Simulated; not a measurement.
How long does CCSD(T) take for SnGeH6O?

SnGeH6O (SMILES [OH][GeH2][SnH3]) has 9 atoms, and is taken here as neutral and with spin multiplicity 1. A run at the CCSD(T)/def2-TZVPP level (213 basis functions) took 2.3 min, on 4 threads of an Arm Neoverse V1.

Neighbour distances include: Sn–Ge 2.61 Å, Ge–O 1.79 Å, Sn–H 1.71 Å, Ge–H 1.54 to 1.55 Å. Single points, run with an electronic-structure code. Settings: core potential. Each one ran with 4 threads of an Arm Neoverse V1.

Method        Basis                       Energy (hartree)  Correlation energy (hartree)  HOMO–LUMO gap (eV)  Dipole (D)  Wall time  Notes
BLYP-D4       def2-TZVPP (213 functions)  −2370.16177       –                             5.01                –           1.9 s
revPBE-D4     def2-TZVPP (213 functions)  −2370.04787       –                             5.10                –           1.8 s
B97M-V        def2-TZVPP (213 functions)  −2369.76883       –                             5.55                –           8.0 s
r²SCAN-D4     def2-TZVPP (213 functions)  −2370.20788       –                             5.63                1.23        4.2 s      also forces
CAM-B3LYP-D4  def2-TZVPP (213 functions)  −2370.25827       –                             9.23                –           3.1 s
HSE06-D4      def2-TZVPP (213 functions)  −2369.83188       –                             6.28                –           3.0 s
PBE0-D4       def2-TZVPP (213 functions)  −2369.83753       –                             7.04                –           2.7 s
PBE-QIDH      def2-TZVPP (213 functions)  −2369.30089       –                             –                   –           5.0 s      14 frozen orbitals
MP2           def2-QZVPP (408 functions)  −2368.50198       −1.33948                      –                   –           16 s       14 frozen orbitals
RPA@PBE       def2-TZVPP (213 functions)  −2368.35777       −1.30788                      –                   –           5.5 s      14 frozen orbitals
CCSD(T)       def2-TZVPP (213 functions)  −2368.00518       −0.89067                      –                   –           2.3 min    14 frozen orbitals

With matching settings and hardware, PBE-QIDH/def2-TZVPP took about 2.6 times as long as BLYP-D4/def2-TZVPP, RPA@PBE/def2-TZVPP about 2.9 times and CCSD(T)/def2-TZVPP about 71 times. No ratio to BLYP-D4/def2-TZVPP is drawn for r²SCAN-D4/def2-TZVPP or MP2/def2-QZVPP, since the runs differ in settings.

Each time is the wall time of a single run on a shared host, where other jobs can slow it. The program was a development build of December 2026, and later builds may differ in speed. Unless noted, its times include a search for a lower state from other starts. The results hold for the settings shown, and need not be converged.
